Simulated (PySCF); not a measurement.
# C5H9FO at 6 levels of theory: results, times and hardware

C5H9FO (SMILES FC1CCCCO1) has 16 atoms, and is taken here as neutral and with spin multiplicity 1. A run at the HSE06/def2-TZVP level (271 basis functions) finished in 52 s in PySCF, on 1 thread of an Arm Neoverse V1. Every run below took under five minutes.

Neighbour distances: C–F 1.39 Å, C–O 1.37 to 1.42 Å, C–C 1.51 to 1.54 Å, C–H 1.10 to 1.11 Å. Single points, run with PySCF 2.14.0 (with in-house routines). Settings: def2-TZVP (271 functions); density fitting. Each run used 1 thread of an Arm Neoverse V1.

| Method | Energy (hartree) | HOMO–LUMO gap (eV) | Dipole (D) | Wall time |
| --- | --- | --- | --- | --- |
| BLYP | −371.02467 | 6.58 | 2.22 | 49 s |
| TPSS | −371.20771 | 7.03 | 2.23 | 63 s |
| r²SCAN | −370.96216 | 7.71 | 2.27 | 62 s |
| HSE06 | −370.78010 | 8.27 | 2.32 | 52 s |
| PBE0 | −370.74827 | 9.04 | 2.31 | 22 s |
| ωB97X-D | −371.04237 | 12.78 | 2.34 | 23 s |

At the same numerical settings on the same kind of machine, r²SCAN took about 1.3 times as long as BLYP, and PBE0 about 0.45 times. A ratio under one can come from fewer iterations or a quieter host.

Each time is the wall time of a single run on a host shared with other jobs, which makes it rough. Results belong to these settings; their convergence is not shown here.
